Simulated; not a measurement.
Timings for CH6LiSbSi: HF and r²SCAN

CH6LiSbSi has 10 atoms, and is taken here as neutral and with spin multiplicity 1. A run at the r²SCAN-D4/def2-SVP level (97 basis functions) needed 2.0 s, on 2 threads of an Arm Neoverse V2. Every run below took under ten seconds.

Neighbour distances include: Si–Sb 2.50 Å, C–Sb 2.19 Å, Li–Sb 2.73 Å, Si–C 1.87 Å. Single points, computed with an electronic-structure code. Hardware for each run: 2 threads of an Arm Neoverse V2.

Method     Basis                    Energy (hartree)  Wall time  Notes
r²SCAN-D4  def2-SVP (97 functions)  −578.79141        2.0 s      no search from other starts; core potential
HF         STO-3G (52 functions)    −6585.13605       0.34 s

No cost ratio is given, since the runs differ in settings.

The r²SCAN-D4/def2-SVP run was launched with:
    dft run input.yaml --threads 2 --pin off --max-ram 4350MiB --events-out events.jsonl --progress --plain --runs-dir runs

Times are wall-clock times, each measured once on a host shared with other jobs, which makes it rough. The program was a development build of December 2026, and later builds may differ in speed. Unless noted, its times include a search for a lower state from other starts. The results hold for the settings shown, and need not be converged.
